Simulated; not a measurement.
# Li2CuPO4: results and run times by method

The system is a crystal of composition Li2CuPO4. A run at the r²SCAN level (16 atoms, 5×4×4 k mesh) took 76 s, on 1 thread of an Intel Xeon Platinum 8375C (Ice Lake). Every run below took under five minutes.

Cell: 16 atoms, space group Pc, edges of 5.057, 5.418 and 7.982 Å, angles of 90°, 129.3° and 90°, 10.58 Å³ per atom. Single points with forces, stress, populations and field gradients, run with an electronic-structure code. Settings: a 5×4×4 k mesh; no spin polarisation. Each run used 1 thread of an Intel Xeon Platinum 8375C (Ice Lake).

| Method | Basis | Gap (eV) | Pressure (GPa) | Largest force (eV/Å) | Wall time |
| --- | --- | --- | --- | --- | --- |
| PBE | PAW, 420 eV | 1.43 | 0.2 | 0.125 | 43 s |
| r²SCAN | PAW, 500 eV | 1.74 | −4.7 | 0.461 | 76 s |

No ratio is drawn from the two times, since the runs differ in settings.

The r²SCAN run was launched with `dft run input.yaml --threads 1 --pin off --max-ram 2560MiB --backend cpu --events-out ev --progress --plain --runs-dir out`.

Times are wall-clock times, each measured once on a host shared with other jobs, which makes it rough. The program was a development build of December 2026, and later builds may differ in speed. Gaps are read on the k mesh, which can miss the band edges. Results belong to these settings; their convergence is not shown here.
